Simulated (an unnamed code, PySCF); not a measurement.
# C4H5ClO: results and run times by method

C4H5ClO (SMILES C=C(C)C(=O)Cl) has 11 atoms, and is taken here as neutral and with spin multiplicity 1. A run at the CCSD(T)/def2-TZVPP level (267 basis functions) took 3.4 min in the unnamed code, on 4 threads of an Arm Neoverse V2.

Neighbour distances: C–Cl 1.79 Å, C–O 1.18 Å, C–C 1.33 to 1.49 Å, C–H 1.08 to 1.09 Å. Single points, computed with the unnamed code. Each run used 4 threads of an Arm Neoverse V2.

| Method | Basis | Energy (hartree) | Correlation energy (hartree) | HOMO–LUMO gap (eV) | Dipole (D) | Wall time | Notes |
| --- | --- | --- | --- | --- | --- | --- | --- |
| LDA | def2-TZVPP (267 functions) | −687.48881 | – | 3.78 | – | 1.2 s |  |
| BLYP-D4 | def2-TZVPP (267 functions) | −690.89247 | – | 3.86 | – | 2.1 s |  |
| B97M-V | def2-TZVPP (267 functions) | −690.81717 | – | 4.51 | – | 8.0 s |  |
| r²SCAN-D4 | def2-TZVPP (267 functions) | −690.79474 | – | 4.28 | 3.22 | 4.7 s | also forces |
| HSE06-D4 | def2-TZVPP (267 functions) | −690.51637 | – | 5.40 | – | 3.1 s |  |
| PBE0-D4 | def2-TZVPP (267 functions) | −690.53688 | – | 6.19 | – | 2.8 s |  |
| r²SCAN0-D4 | def2-TZVPP (267 functions) | −690.75818 | – | 6.40 | – | 4.8 s |  |
| PBE-QIDH | def2-TZVPP (267 functions) | −690.40690 | – | – | – | 6.5 s | 10 frozen orbitals |
| MP2 | def2-QZVPP (505 functions) | −690.00095 | −1.14749 | – | – | 26 s | 10 frozen orbitals |
| RPA@PBE | def2-TZVPP (267 functions) | −690.47312 | −1.71094 | – | – | 6.0 s | 10 frozen orbitals |
| CCSD(T) | def2-TZVPP (267 functions) | −689.98918 | −1.15843 | – | – | 3.4 min | 10 frozen orbitals |

With matching settings and hardware, PBE-QIDH/def2-TZVPP took about 5.2 times as long as LDA/def2-TZVPP, RPA@PBE/def2-TZVPP about 4.8 times and CCSD(T)/def2-TZVPP about 160 times. No ratio to LDA/def2-TZVPP is drawn for r²SCAN-D4/def2-TZVPP or MP2/def2-QZVPP, since the runs differ in settings.

Another geometry was used too. Neighbour distances: C–Cl 1.77 Å, C–O 1.19 Å, C–C 1.33 to 1.49 Å, C–H 1.08 to 1.09 Å. Single points, run with PySCF 2.14.0. Each one ran with 1 thread of an Intel Xeon at 2.7 GHz.

| Method | Basis | Energy (hartree) | Correlation energy (hartree) | HOMO–LUMO gap (eV) | Dipole (D) | Notes |
| --- | --- | --- | --- | --- | --- | --- |
| BLYP | def2-TZVP (222 functions) | −690.86741 | – | 3.75 | 3.11 | also forces |
| HF | def2-SVP (113 functions) | −688.40840 | – | 12.68 | 3.50 | also forces |
| PBE0 | def2-SVP (113 functions) | −690.11216 | – | 6.26 | 3.09 | also forces |
| CCSD(T) | def2-SVP (113 functions) | −689.33760 | −0.92919 | – | – | 10 frozen orbitals |

The CCSD(T)/def2-TZVPP run was launched with `dft run in.yaml --threads 4 --pin off --events-out ev --progress --plain --max-ram 10444MiB`.

Times are wall-clock times, each measured once on a host shared with other jobs, which makes it rough. The times of the unnamed code are those of a development build of December 2026. Unless noted, its times include a search for a lower state from other starts. The results hold for the settings shown, and need not be converged.
